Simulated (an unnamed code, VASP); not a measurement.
# Timings for CaRh2O4: PBE and r²SCAN

The system is a periodic cell of composition CaRh2O4. A run at the r²SCAN level (28 atoms, 3×8×3 k mesh) finished in 3.9 min in the unnamed code, on 1 thread of an Arm Neoverse V1.

Cell: 28 atoms, space group Pnma, edges of 9.037, 3.123 and 10.788 Å, angles of 90°, 10.87 Å³ per atom. Single points with forces, stress, populations and field gradients, computed with the unnamed code. Settings: a 3×8×3 k mesh; no spin polarisation. Each one ran with 1 thread of an Arm Neoverse V1.

| Method | Basis | Gap (eV) | Pressure (GPa) | Largest force (eV/Å) | Wall time | Notes |
| --- | --- | --- | --- | --- | --- | --- |
| PBE | PAW, 420 eV | 0.80 | 4.2 | 0.106 | 1.9 min |  |
| r²SCAN | PAW, 500 eV | 1.21 | −0.9 | 0.045 | 3.9 min | also fields on a grid |

No ratio is drawn from the two times, since the runs differ in settings.

The cell is the same as above. Single point with forces, stress and field gradients, run with VASP 6.6.1. Settings: plane waves to 580 eV with PAW (Ca_sv, O, Rh_pv); a 3×8×3 k mesh; no spin polarisation. r²SCAN result: gap 1.20 eV, pressure 0.0 GPa, largest force 0.013 eV/Å.

The r²SCAN (unnamed code) run was launched with `dft run input.yaml --threads 1 --pin off --max-ram 3072MiB --backend cpu --events-out ev --progress --plain --runs-dir out`.

Times are wall-clock times, each measured once on a host shared with other jobs, which makes it rough. The times of the unnamed code are those of a development build of December 2026. Gaps are read on the k mesh, which can miss the band edges. Results belong to these settings; their convergence is not shown here.
